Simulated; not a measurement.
AsN: results and run times by method

AsN has 2 atoms, and is taken here as neutral and with spin multiplicity 5, which need not be its ground state. A run at the CCSDTQ/cc-pVDZ level (41 basis functions) needed 27 s, on one NVIDIA H100 GPU and 2 threads of an AMD EPYC 7R13 (Zen 3). Every run below took under a minute.

Neighbour distances: As–N 1.76 Å. Single points, run with an electronic-structure code. Settings: cc-pVDZ (41 functions); unrestricted.

Method    Energy (hartree)  Correlation energy (hartree)  Dipole (D)  Wall time  Hardware                                            Notes
PBE       −2289.97054       –                             –           1.5 s      1 thread, AMD EPYC 7R13 (Zen 3)
B97M-V    −2289.94764       –                             –           4.5 s      1 thread, AMD EPYC 7R13 (Zen 3)
r²SCAN    −2290.33898       –                             0.62        4.0 s      1 thread, AMD EPYC 7R13 (Zen 3)                     also forces
HF        −2288.49758       –                             –           0.97 s     1 thread, AMD EPYC 7R13 (Zen 3)
B3LYP     −2290.41382       –                             –           1.1 s      1 thread, AMD EPYC 7R13 (Zen 3)
PBE0      −2290.04579       –                             0.68        1.2 s      1 thread, AMD EPYC 7R13 (Zen 3)                     also forces
ωB97M-V   −2290.23734       –                             0.76        7.5 s      1 thread, AMD EPYC 7R13 (Zen 3)                     also forces
B2PLYP    −2289.90802       –                             –           1.8 s      1 thread, AMD EPYC 7R13 (Zen 3)                     15 frozen orbitals
RPA@PBE   −2288.77347       −0.29584                      –           2.7 s      1 thread, AMD EPYC 7R13 (Zen 3)                     15 frozen orbitals
CCSD(T)   −2288.68382       −0.18624                      –           3.0 s      1 thread, AMD EPYC 7R13 (Zen 3)                     15 frozen orbitals; also forces
CCSDT(Q)  −2288.68496       −0.18737                      –           6.0 s      1 thread, AMD EPYC 7R13 (Zen 3)                     15 frozen orbitals
CCSDTQ    −2288.68499       −0.18741                      –           27 s       1 × NVIDIA H100 + 2 threads, AMD EPYC 7R13 (Zen 3)  15 frozen orbitals

No ratio to PBE is drawn for the higher levels, because of different hardware or settings or searches for a lower state. CCSDTQ lies 1.17 millihartree below CCSD(T).

The CCSDTQ run was launched with:
    dft run in.yaml --threads 2 --pin off --events-out ev --progress --plain --max-ram 24576MiB --backend cuda --devices 0, --max-vram 18GiB

Times are wall-clock times, each measured once on a shared host, where other jobs can slow it. Other jobs may have used the GPU too. The program was a development build of December 2026, and later builds may differ in speed. Unless noted, its times include a search for a lower state from other starts. Results belong to these settings; their convergence is not shown here.
